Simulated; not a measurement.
Timings for C5H11NS: HF and r²SCAN

C5H11NS (SMILES C=NC(C)CSC) has 18 atoms, and is taken here as neutral and with spin multiplicity 1. A run at the r²SCAN-D4/def2-SVP level (157 basis functions) took 2.3 s, on 4 threads of an Arm Neoverse V1. Every run below took under ten seconds.

Neighbour distances: C–S 1.82 Å, C–N 1.25 to 1.44 Å, C–C 1.53 Å, C–H 1.08 to 1.11 Å. Single points, run with an electronic-structure code. Each one ran with 4 threads of an Arm Neoverse V1.

Method     Basis                     Energy (hartree)  Wall time  Notes
r²SCAN-D4  def2-SVP (157 functions)  −649.57594        2.3 s      no search from other starts
HF         STO-3G (50 functions)     −640.31979        0.24 s

No cost ratio is given, since the runs differ in settings.

The r²SCAN-D4/def2-SVP run was launched with:
    dft run input.yaml --threads 4 --pin off --max-ram 7830MiB --events-out events.jsonl --progress --plain --runs-dir runs

Each time is the wall time of a single run on a host shared with other jobs, which makes it rough. The program was a development build of December 2026, and later builds may differ in speed. Unless noted, its times include a search for a lower state from other starts. The results hold for the settings shown, and need not be converged.
